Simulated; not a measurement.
# Timings for InSiNH4: PBE and B3LYP

InSiNH4 has 7 atoms, and is taken here as neutral and with spin multiplicity 1. A geometry optimisation at the B3LYP-D4/def2-SVP level (78 basis functions) took 38 s, on 1 thread of an Arm Neoverse V2. Every run below took under a minute.

Neighbour distances at the start include: In–Si 2.39 Å, In–N 2.47 Å, Si–N 1.78 Å, Si–H 1.48 Å. No bond of normal length joins InSiNH3 and H, which come within 1.97 Å. Geometry optimisations, computed with an electronic-structure code. Settings: def2-SVP (78 functions); core potential.

| Method | Energy (hartree) | Dipole (D) | Wall time | Hardware |
| --- | --- | --- | --- | --- |
| PBE-D4 | −536.46716 | 2.00 | 18 s | 2 threads, Arm Neoverse V1 |
| B3LYP-D4 | −536.78695 | 2.09 | 38 s | 1 thread, Arm Neoverse V2 |

No ratio is drawn from the two times, since the runs differ in hardware and settings.

The B3LYP-D4 run was launched with `dft run input.yaml --threads 1 --pin off --max-ram 2048MiB --backend cpu --events-out ev --progress --plain --runs-dir out`.

Times are wall-clock times, each measured once on a host shared with other jobs, which makes it rough. The times of the program are those of a development build of December 2026. Unless noted, its times include a search for a lower state from other starts. Results belong to these settings; their convergence is not shown here.
